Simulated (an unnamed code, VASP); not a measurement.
Al4BiP3 at 4 levels of theory: results, times and hardware

The system is a crystal of composition Al4BiP3. A run at the HSE06 level (8 atoms, 4×4×4 k mesh) took 55 s in the unnamed code, on one NVIDIA H100 GPU and 2 threads of an AMD EPYC 7R13 (Zen 3).

Cell: 8 atoms, space group I-42m, edges of 6.946 Å, angles of 131.6°, 131.6° and 70.8°, 22.92 Å³ per atom. Single points with forces, stress and bands on a path, run with the unnamed code. Settings: no spin polarisation.

Method  Basis        k mesh  Gap (eV)  Pressure (GPa)  Largest force (eV/Å)  Wall time  Hardware                                            Notes
PBE     PAW, 420 eV  6×6×6   0.80      1.4             0.087                 12 s       2 threads, AMD EPYC 7R13 (Zen 3)
r²SCAN  PAW, 500 eV  6×6×6   1.08      0.0             0.001                 15 s       2 threads, AMD EPYC 7R13 (Zen 3)                    also fields on a grid
HSE06   PAW, 420 eV  4×4×4   1.38      −0.3            0.021                 55 s       1 × NVIDIA H100 + 2 threads, AMD EPYC 7R13 (Zen 3)  also fields on a grid
PBE0    PAW, 420 eV  4×4×4   2.02      −0.4            0.026                 51 s       1 × NVIDIA H100 + 2 threads, AMD EPYC 7R13 (Zen 3)

No ratio to PBE is drawn for r²SCAN, HSE06 or PBE0, since the runs differ in hardware or settings.

The cell is the same as above. Single points with forces and stress, computed with VASP 6.6.1. Settings: no spin polarisation.

Method  Basis                      k mesh  Gap (eV)  Pressure (GPa)  Largest force (eV/Å)  Notes
PBE     PAW (Al, Bi_d, P), 500 eV  6×6×6   0.79      1.3             0.084
r²SCAN  PAW (Al, Bi_d, P), 550 eV  6×6×6   1.08      −0.3            0.002
PBE0    PAW (Al, Bi_d, P), 400 eV  4×4×4   2.03      −0.6            0.019                 also fields on a grid

Starting cell: 8 atoms, space group I-42m, edges of 6.987 Å, angles of 131.6°, 131.6° and 70.8°, 23.35 Å³ per atom. Relaxation of cell and atoms, run with the unnamed code. Settings: plane waves to 500 eV with PAW; a 6×6×6 k mesh; no spin polarisation. r²SCAN took 44 s on 2 threads of an AMD EPYC 7R13 (Zen 3). Result: relaxed volume 22.92 Å³/atom, gap 1.08 eV.

The r²SCAN (unnamed code, relaxation) run was launched with:
    dft run input.yaml --threads 2 --pin off --max-ram 29491MiB --backend cpu --events-out ev --progress --plain --runs-dir out

Each time is the wall time of a single run on a shared host, where other jobs can slow it. Other jobs may have used the GPU too. The unnamed code was a development build of December 2026, and later builds may differ in speed. Gaps are read on the k mesh, which can miss the band edges. The results hold for the settings shown, and need not be converged.
